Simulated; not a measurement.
# CH5BO2: results and run times by method

CH5BO2 has 9 atoms, and is taken here with a charge of −1 and with spin multiplicity 2. A run at the CCSD(T)/def2-SVP level (81 basis functions) took 19 s, on 1 thread of an AMD EPYC 7R13 (Zen 3). Every run below took under a minute.

Neighbour distances include: C–O 1.37 Å, B–O 1.45 to 1.47 Å, O–H 0.97 Å, C–H 1.11 to 1.12 Å. Single points, run with an electronic-structure code. Settings: def2-SVP (81 functions); unrestricted. Each run used 1 thread of an AMD EPYC 7R13 (Zen 3).

| Method | Energy (hartree) | Correlation energy (hartree) | Wall time | Notes |
| --- | --- | --- | --- | --- |
| PBE | −215.99516 | – | 2.5 s |  |
| SVWN5 | −214.51553 | – | 1.1 s |  |
| r²SCAN | −216.13638 | – | 5.1 s |  |
| HF | −215.01252 | – | 0.89 s |  |
| B3LYP | −216.26172 | – | 2.3 s |  |
| PBE0-D4 | −216.01435 | – | 2.8 s |  |
| ωB97M-V | −216.15798 | – | 11 s |  |
| B2PLYP | −216.03717 | – | 3.6 s | 4 frozen orbitals |
| MP2 | −215.61983 | −0.60731 | 1.4 s | 4 frozen orbitals |
| RPA@PBE | −215.94404 | −0.97096 | 5.1 s | 4 frozen orbitals |
| CCSD(T) | −215.67168 | −0.65916 | 19 s | 4 frozen orbitals |

No ratio to PBE is drawn for the higher levels, because of different settings or searches for a lower state. MP2 gives 92 % of the correlation energy of CCSD(T).

The CCSD(T) run was launched with `dft run job.yaml --threads 1 --pin off --max-ram 3480MiB --events-out events.jsonl --progress --plain --runs-dir runs`.

Times are wall-clock times, each measured once on a shared host, where other jobs can slow it. The times of the program are those of a development build of December 2026. Unless noted, its times include a search for a lower state from other starts. Results belong to these settings; their convergence is not shown here.
